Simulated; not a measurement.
# How long does r²SCAN take for SnPH2O?

SnPH2O (SMILES O[P+]#[SnH]) has 5 atoms, and is taken here with a charge of +1 and with spin multiplicity 1. A run at the r²SCAN-D4/def2-SVP level (68 basis functions) finished in 3.9 s, on 1 thread of an Intel Xeon at 2.5 GHz (Skylake/Cascade Lake).

Neighbour distances: Sn–P 2.49 Å, P–O 1.60 Å, Sn–H 2.03 Å, O–H 0.97 Å. Single points, computed with an electronic-structure code. Each one ran with 1 thread of an Intel Xeon at 2.5 GHz (Skylake/Cascade Lake).

| Method | Basis | Energy (hartree) | HOMO–LUMO gap (eV) | Wall time | Notes |
| --- | --- | --- | --- | --- | --- |
| r²SCAN-D4 | def2-SVP (68 functions) | −631.57186 | 0.98 | 3.9 s | no search from other starts; core potential |
| HF | STO-3G (43 functions) | −6374.89384 | – | 3.6 s |  |

No cost ratio is given, since the runs differ in settings. A busy host probably lengthened the run of HF/STO-3G.

The r²SCAN-D4/def2-SVP run was launched with `dft run input.yaml --threads 1 --pin off --max-ram 2610MiB --events-out events.jsonl --progress --plain --runs-dir runs`.

Each time is the wall time of a single run on a shared host, where other jobs can slow it. The times of the program are those of a development build of December 2026. Unless noted, its times include a search for a lower state from other starts. Results belong to these settings; their convergence is not shown here.
